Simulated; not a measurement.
# What PBE and CCSD(T) cost for WH4

WH4 has 5 atoms, and is taken here as neutral and with spin multiplicity 7, which need not be its ground state. A run at the CCSD(T)/def2-SVP level (52 basis functions) took 4.0 s, on 1 thread of an Arm Neoverse V2. Every run below took under ten seconds.

Neighbour distances: W–H 1.74 to 1.94 Å. The geometry need not be a minimum. Single points, run with an electronic-structure code. Settings: def2-SVP (52 functions); unrestricted; core potential. Each one ran with 1 thread of an Arm Neoverse V2.

| Method | Energy (hartree) | Correlation energy (hartree) | Dipole (D) | Wall time | Notes |
| --- | --- | --- | --- | --- | --- |
| PBE | −69.20639 | – | – | 2.0 s |  |
| r²SCAN | −69.21702 | – | 0.49 | 3.9 s | also forces |
| HF | −68.44064 | – | – | 0.48 s |  |
| B3LYP | −69.19981 | – | – | 1.8 s |  |
| BHLYP | −69.02166 | – | – | 2.6 s |  |
| HSE06 | −69.15539 | – | – | 1.9 s |  |
| B2PLYP | −68.93918 | – | – | 3.7 s | 4 frozen orbitals |
| RPA@PBE | −68.74109 | −0.33765 | – | 2.6 s | 4 frozen orbitals |
| CCSD(T) | −68.74259 | −0.30195 | – | 4.0 s | no frozen orbitals |

No ratio to PBE is drawn for the higher levels, because of different settings or searches for a lower state. The T1 diagnostic reaches 0.082, so coupled cluster is less dependable here than usual.

The CCSD(T) run was launched with `dft run in.yaml --threads 1 --pin off --events-out ev --progress --plain --max-ram 2393MiB`.

Times are wall-clock times, each measured once on a host shared with other jobs, which makes it rough. The times of the program are those of a development build of December 2026. Unless noted, its times include a search for a lower state from other starts. The results hold for the settings shown, and need not be converged.
